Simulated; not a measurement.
# C4H12AlN: results and run times by method

C4H12AlN has 18 atoms, and is taken here as neutral and with spin multiplicity 1. A run at the CCSD(T)/def2-SVP level (148 basis functions) took 12 s, on one NVIDIA H100 GPU and 2 threads of an AMD EPYC 7R13 (Zen 3), building on an earlier run. Every run below took under a minute.

Neighbour distances: Al–N 1.81 Å, Al–C 1.97 Å, C–N 1.45 Å, C–H 1.11 to 1.12 Å. Single points, run with an electronic-structure code. Settings: no search from other starts; started from an earlier run.

| Method | Basis | Energy (hartree) | Correlation energy (hartree) | HOMO–LUMO gap (eV) | Wall time | Hardware | Notes |
| --- | --- | --- | --- | --- | --- | --- | --- |
| PBE-D4 | def2-TZVP (264 functions) | −456.52687 | – | 4.16 | 4.1 s | 2 threads, AMD EPYC 7R13 (Zen 3) |  |
| revPBE-D4 | def2-TZVP (264 functions) | −456.86898 | – | 4.21 | 4.1 s | 2 threads, AMD EPYC 7R13 (Zen 3) |  |
| r²SCAN-D4 | def2-TZVP (264 functions) | −456.79428 | – | 4.70 | 7.0 s | 2 threads, AMD EPYC 7R13 (Zen 3) |  |
| PBE0-D4 | def2-TZVP (264 functions) | −456.58216 | – | 6.15 | 6.0 s | 2 threads, AMD EPYC 7R13 (Zen 3) |  |
| r²SCANh-D4 | def2-TZVP (264 functions) | −456.78391 | – | 5.42 | 9.0 s | 2 threads, AMD EPYC 7R13 (Zen 3) |  |
| B2PLYP | def2-TZVP (264 functions) | −456.62358 | – | – | 30 s | 2 threads, AMD EPYC 7R13 (Zen 3) | 10 frozen orbitals; also forces |
| MP2 | def2-TZVP (264 functions) | −455.91512 | −0.97571 | – | 7.0 s | 2 threads, AMD EPYC 7R13 (Zen 3) | 10 frozen orbitals |
| RPA@PBE | def2-TZVP (264 functions) | −456.52500 | −1.64700 | – | 11 s | 2 threads, AMD EPYC 7R13 (Zen 3) | 10 frozen orbitals |
| CCSD(T) | def2-SVP (148 functions) | −455.54773 | −0.92293 | – | 12 s | 1 × NVIDIA H100 + 2 threads, AMD EPYC 7R13 (Zen 3) | 10 frozen orbitals |

No ratio to PBE-D4/def2-TZVP is drawn for the higher levels, because of different hardware or settings or a start from an earlier run.

The CCSD(T)/def2-SVP run was launched with `dft run in.yaml --threads 2 --pin off --events-out ev --progress --plain --max-ram 32768MiB --backend cuda --devices 0, --max-vram 18GiB`.

Each time is the wall time of a single run on a shared host, where other jobs can slow it. Other jobs may have used the GPU too. The times of the program are those of a development build of December 2026. The results hold for the settings shown, and need not be converged.
